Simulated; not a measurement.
# The cost of calculations on C2H3B2F

C2H3B2F (SMILES FBC1=CB1) has 8 atoms, and is taken here as neutral and with spin multiplicity 1. A run at the CCSD(T)/def2-SVP level (85 basis functions) took 12 s, on 1 thread of an AMD EPYC 7R43 (Zen 3).

Neighbour distances include: B–F 1.33 Å, C–C 1.37 Å, B–C 1.45 to 1.53 Å, C–H 1.09 Å. Single points, computed with an electronic-structure code. Hardware for each run: 1 thread of an AMD EPYC 7R43 (Zen 3).

| Method | Basis | Energy (hartree) | Correlation energy (hartree) | Wall time | Notes |
| --- | --- | --- | --- | --- | --- |
| MP2 | def2-TZVPP (197 functions) | −227.11941 | −0.73338 | 9.3 s | 5 frozen orbitals |
| CCSD(T) | def2-SVP (85 functions) | −226.76388 | −0.64144 | 12 s | 5 frozen orbitals |

No ratio is drawn from the two times, since the runs differ in settings.

Another geometry was used too. Neighbour distances include: B–F 1.33 Å, C–C 1.37 Å, B–C 1.46 to 1.52 Å, C–H 1.07 Å. Single point, computed with an electronic-structure code. Settings: def2-SVP (85 functions); no search from other starts. r²SCAN-D4 took 3.9 s on 1 thread of an AMD EPYC 7R43 (Zen 3). Result: energy −227.25298 hartree, HOMO–LUMO gap 5.33 eV.

The CCSD(T)/def2-SVP run was launched with `dft run input.yaml --threads 1 --pin off --max-ram 2610MiB --events-out events.jsonl --progress --plain --runs-dir runs`.

Each time is the wall time of a single run on a host shared with other jobs, which makes it rough. The program was a development build of December 2026, and later builds may differ in speed. Unless noted, its times include a search for a lower state from other starts. The results hold for the settings shown, and need not be converged.
